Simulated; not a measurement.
# How long does RPA@PBE take for Zr3?

Zr3 has 3 atoms, and is taken here with a charge of +1 and with spin multiplicity 4, which need not be its ground state. A run at the RPA@PBE/def2-TZVP level (120 basis functions) needed 28 s, on 2 threads of an Arm Neoverse N1. Every run below took under five minutes.

Neighbour distances: Zr–Zr 2.59 to 2.64 Å. Single point, run with an electronic-structure code. Settings: def2-TZVP (120 functions); unrestricted; no search from other starts; core potential. RPA@PBE (no frozen orbitals) took 28 s on 2 threads of an Arm Neoverse N1. Result: energy −140.37242 hartree, correlation energy −1.31377 hartree.

⟨S²⟩ of the unrestricted determinant reaches 4.41, against 3.75 for a pure spin state.

Neighbour distances at the start: Zr–Zr 2.65 to 2.68 Å. Geometry optimisation, run with an electronic-structure code. Settings: def2-TZVP (120 functions); unrestricted; no search from other starts; core potential. PBE0-D4 took 63 s on 2 threads of an Arm Neoverse N1. Result: energy −140.68594 hartree.

⟨S²⟩ of the unrestricted determinant reaches 4.37, against 3.75 for a pure spin state.

The RPA@PBE run was launched with `dft run in.yaml --threads 2 --pin off --events-out ev --progress --plain --max-ram 4352MiB`.

Times are wall-clock times, each measured once on a host shared with other jobs, which makes it rough. The times of the program are those of a development build of December 2026. Results belong to these settings; their convergence is not shown here.
